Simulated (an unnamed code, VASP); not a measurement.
# AgSi3 at 2 levels of theory: results, times and hardware

The system is a crystal of composition AgSi3. A relaxation of cell and atoms at the r²SCAN level (4 atoms, 6×6×6 k mesh) finished in 24 s in the unnamed code, on 1 thread of an Intel Xeon Platinum 8488C (Sapphire Rapids).

Starting cell: 4 atoms, space group Pm-3m, edges of 3.497, 3.497 and 3.493 Å, angles of 90°, 10.68 Å³ per atom. Relaxation of cell and atoms, run with the unnamed code. Settings: plane waves to 500 eV with PAW; a 6×6×6 k mesh; no spin polarisation. r²SCAN took 24 s on 1 thread of an Intel Xeon Platinum 8488C (Sapphire Rapids). Result: relaxed volume 15.99 Å³/atom, no gap.

Starting cell: 4 atoms, space group Pm-3m, edges of 3.948 Å, angles of 90°, 15.38 Å³ per atom. Relaxation of cell and atoms, computed with VASP 6.6.1. Settings: plane waves to 600 eV with PAW (Ag, Si); a 12×12×12 k mesh; no spin polarisation. PBE result: relaxed volume 16.27 Å³/atom, no gap.

A busy host probably lengthened the run of PBE.

The r²SCAN run was launched with `dft run input.yaml --threads 1 --pin off --max-ram 2560MiB --backend cpu --events-out ev --progress --plain --runs-dir out`.

Each time is the wall time of a single run on a host shared with other jobs, which makes it rough. The times of the unnamed code are those of a development build of December 2026. The results hold for the settings shown, and need not be converged.
